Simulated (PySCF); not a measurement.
# The cost of calculations on C4H2ClFS

C4H2ClFS (SMILES Fc1ccc(Cl)s1) has 9 atoms, and is taken here as neutral and with spin multiplicity 1. An NMR calculation at the PBE0/pcSseg-1 level (143 basis functions) finished in 15 s in PySCF, on 1 thread of an Arm Neoverse V1. Every run below took under a minute.

Neighbour distances include: C–Cl 1.71 Å, C–S 1.73 to 1.74 Å, C–F 1.33 Å, C–C 1.35 to 1.42 Å. NMR calculations, computed with PySCF 2.14.0 (with in-house routines). Settings: density fitting.

| Method | Basis | Mean C shielding (ppm) | Mean H shielding (ppm) | HOMO–LUMO gap (eV) | Wall time | Hardware | Notes |
| --- | --- | --- | --- | --- | --- | --- | --- |
| B97-2 | 6-311+G(2d,p) (217 functions) | 55.6 | 25.56 | 5.56 | 23 s | 1 thread, Arm Neoverse V1 |  |
| PBE0 | pcSseg-1 (143 functions) | 49.5 | 25.12 | 6.01 | 15 s | 1 thread, Arm Neoverse V1 | also field gradients |
| ωB97X | pcSseg-1 (143 functions) | 50.8 | 25.21 | 10.30 | 19 s | 1 thread, Intel Xeon Platinum 8488C (Sapphire Rapids) | also field gradients and fields on a grid |

No ratio to B97-2/6-311+G(2d,p) is drawn for PBE0/pcSseg-1 or ωB97X/pcSseg-1, since the runs differ in hardware or settings.

Times are wall-clock times, each measured once on a shared host, where other jobs can slow it. Results belong to these settings; their convergence is not shown here.
